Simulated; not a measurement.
# How long does RPA@PBE take for Mn2O?

Mn2O has 3 atoms, and is taken here as neutral and with spin multiplicity 3, which need not be its ground state. A run at the RPA@PBE/def2-TZVP level (121 basis functions) needed 2.5 s, on 4 threads of an Arm Neoverse V2, building on an earlier run. Every run below took under ten seconds.

Neighbour distances: Mn–O 1.75 to 1.83 Å. Single points, computed with an electronic-structure code. Settings: def2-TZVP (121 functions); unrestricted; no search from other starts; started from an earlier run. Each one ran with 4 threads of an Arm Neoverse V2.

| Method | Energy (hartree) | Correlation energy (hartree) | Wall time | Notes |
| --- | --- | --- | --- | --- |
| PBE-D4 | −2376.72697 | – | 1.6 s |  |
| revPBE-D4 | −2377.05430 | – | 1.8 s |  |
| r²SCAN-D4 | −2377.20596 | – | 4.0 s |  |
| HF | −2374.61003 | – | 0.95 s |  |
| BHLYP-D4 | −2377.19728 | – | 2.3 s |  |
| HSE06-D4 | −2376.75067 | – | 2.1 s |  |
| r²SCAN0-D4 | −2377.14480 | – | 4.1 s |  |
| RPA@PBE | −2375.94097 | −1.53431 | 2.5 s | 11 frozen orbitals |

No ratio to PBE-D4 is drawn for the higher levels, because of a start from an earlier run. ⟨S²⟩ of the unrestricted determinant reaches 6.95, against 2.00 for a pure spin state.

The RPA@PBE run was launched with `dft run in.yaml --threads 4 --pin off --events-out ev --progress --plain --max-ram 3916MiB`.

Each time is the wall time of a single run on a shared host, where other jobs can slow it. The program was a development build of December 2026, and later builds may differ in speed. Results belong to these settings; their convergence is not shown here.
